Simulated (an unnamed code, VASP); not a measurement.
What PBEsol and HSE06 cost for Mg4Se4

The system is a slab of composition Mg4Se4. A run at the HSE06 level (8 atoms, 4×4×1 k mesh) finished in 33 min in VASP, with 1 MPI rank on an AMD EPYC (Zen 5).

Cell: 8 atoms, edges of 3.854, 3.854 and 21.175 Å, angles of 90°. Single points with forces and stress, computed with VASP 6.6.1. Settings: plane waves to 520 eV with PAW (Mg, Se); no spin polarisation.

Method  k mesh  Gap (eV)  Largest force (eV/Å)  Wall time  Hardware
PBEsol  6×6×1   2.01      0.019                 10 min     1 MPI rank, Intel Xeon Platinum 8259CL (Cascade Lake)
HSE06   4×4×1   2.89      0.057                 33 min     1 MPI rank, AMD EPYC (Zen 5)

No cost ratio is given, since the runs differ in hardware and settings. The time of HSE06 includes a first step with PBE, which took 1.8 min.

Another structure of this composition, at the start: 8 atoms, edges of 3.863, 3.863 and 22.195 Å, angles of 90°. Relaxation of the atoms, run with VASP 6.6.1. Settings: plane waves to 520 eV with PAW (Mg, Se); a 7×7×1 k mesh; no spin polarisation. r²SCAN took 18 min with 2 MPI ranks on an AMD EPYC 9R45 (Zen 5). Result: gap 2.85 eV.

Cell: 8 atoms, edges of 3.854, 3.854 and 21.175 Å, angles of 90°. Single point with forces, populations and analysis of states, run with the unnamed code. Settings: plane waves to 420 eV with PAW; a 4×4×1 k mesh; no spin polarisation. HSE06 result: gap 2.93 eV, largest force 0.052 eV/Å.

Each step of the HSE06 (VASP) run was launched with:
    mpirun -np 1 vasp_std > vasp.out

Each time is the wall time of a single run on a shared host, where other jobs can slow it. The unnamed code was a development build of December 2026. Gaps lie between the cell's highest filled and lowest empty level on the k mesh. The results hold for the settings shown, and need not be converged.
